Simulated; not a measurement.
# TeO3: results and run times by method

The system is a crystal of composition TeO3. A relaxation of cell and atoms at the r²SCAN+rVV10 level (8 atoms, 6×6×6 k mesh) needed 84 s, on 2 threads of an AMD EPYC 7R13 (Zen 3). Every run below took under five minutes.

Starting cell: 8 atoms, space group R-3, edges of 6.247 Å, angles of 49.1°, 15.99 Å³ per atom. Relaxation of cell and atoms, computed with an electronic-structure code. Further output: fields on a grid. Settings: plane waves to 500 eV with PAW; a 6×6×6 k mesh; no spin polarisation. r²SCAN+rVV10 took 84 s on 2 threads of an AMD EPYC 7R13 (Zen 3). Result: relaxed volume 13.74 Å³/atom, gap 2.96 eV.

Starting cell: 16 atoms, space group P1, edges of 6.179, 6.154 and 12.236 Å, angles of 50.3°, 49.2° and 49.6°, 15.56 Å³ per atom. Relaxation of cell and atoms, run with an electronic-structure code. Further output: fields on a grid. Settings: plane waves to 420 eV with PAW; a 4×4×2 k mesh; no spin polarisation. PBEsol took 2.8 min on one NVIDIA H100 GPU and 2 threads of an AMD EPYC 7R13 (Zen 3). Result: relaxed volume 15.96 Å³/atom, gap 2.48 eV.

The r²SCAN+rVV10 run was launched with `dft run input.yaml --threads 2 --pin off --max-ram 29491MiB --backend cpu --events-out ev --progress --plain --runs-dir out`.

Each time is the wall time of a single run on a shared host, where other jobs can slow it. Other jobs may have used the GPU too. The times of the program are those of a development build of December 2026. Gaps are read on the k mesh, which can miss the band edges. Results belong to these settings; their convergence is not shown here.
